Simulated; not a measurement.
# What HF and r²SCAN cost for SnSi2H3OBr

SnSi2H3OBr (SMILES [SiH3]O[Si]#[Sn][Br]) has 8 atoms, and is taken here as neutral and with spin multiplicity 1. A run at the r²SCAN-D4/def2-SVP level (123 basis functions) took 2.6 s, on 2 threads of an Intel Xeon Platinum 8259CL (Cascade Lake). Every run below took under ten seconds.

Neighbour distances: Sn–Br 2.57 Å, Sn–Si 2.42 Å, Si–O 1.61 to 1.63 Å, Si–H 1.46 Å. Single points, computed with an electronic-structure code. Hardware for each run: 2 threads of an Intel Xeon Platinum 8259CL (Cascade Lake).
- r²SCAN-D4 (def2-SVP, 123 functions; no search from other starts; core potential): 2.6 s; energy −3443.94497 hartree, HOMO–LUMO gap 0.71 eV
- HF (STO-3G, 71 functions): 1.4 s; energy −9154.71421 hartree

No cost ratio is given, since the runs differ in settings.

The r²SCAN-D4/def2-SVP run was launched with `dft run input.yaml --threads 2 --pin off --max-ram 4350MiB --events-out events.jsonl --progress --plain --runs-dir runs`.

Times are wall-clock times, each measured once on a shared host, where other jobs can slow it. The times of the program are those of a development build of December 2026. Unless noted, its times include a search for a lower state from other starts. Results belong to these settings; their convergence is not shown here.
